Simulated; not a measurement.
# How long does r²SCAN take for Ge2SiH4?

Ge2SiH4 (SMILES [SiH]#[Ge][GeH3]) has 7 atoms, and is taken here as neutral and with spin multiplicity 1. A run at the r²SCAN-D4/def2-SVP level (102 basis functions) took 1.0 s, on 2 threads of an Intel Xeon 6975P-C (Granite Rapids). Every run below took under ten seconds.

Neighbour distances: Ge–Ge 2.49 Å, Ge–Si 2.21 Å, Ge–H 1.52 to 1.53 Å, Si–H 1.48 Å. Single points, run with an electronic-structure code. Hardware for each run: 2 threads of an Intel Xeon 6975P-C (Granite Rapids).

| Method | Basis | Energy (hartree) | HOMO–LUMO gap (eV) | Wall time | Notes |
| --- | --- | --- | --- | --- | --- |
| r²SCAN-D4 | def2-SVP (102 functions) | −4445.16672 | 1.66 | 1.0 s | no search from other starts |
| HF | STO-3G (49 functions) | −4391.29266 | – | 0.24 s |  |

No cost ratio is given, since the runs differ in settings.

The r²SCAN-D4/def2-SVP run was launched with `dft run input.yaml --threads 2 --pin off --max-ram 4350MiB --events-out events.jsonl --progress --plain --runs-dir runs`.

Times are wall-clock times, each measured once on a shared host, where other jobs can slow it. The times of the program are those of a development build of December 2026. Unless noted, its times include a search for a lower state from other starts. The results hold for the settings shown, and need not be converged.
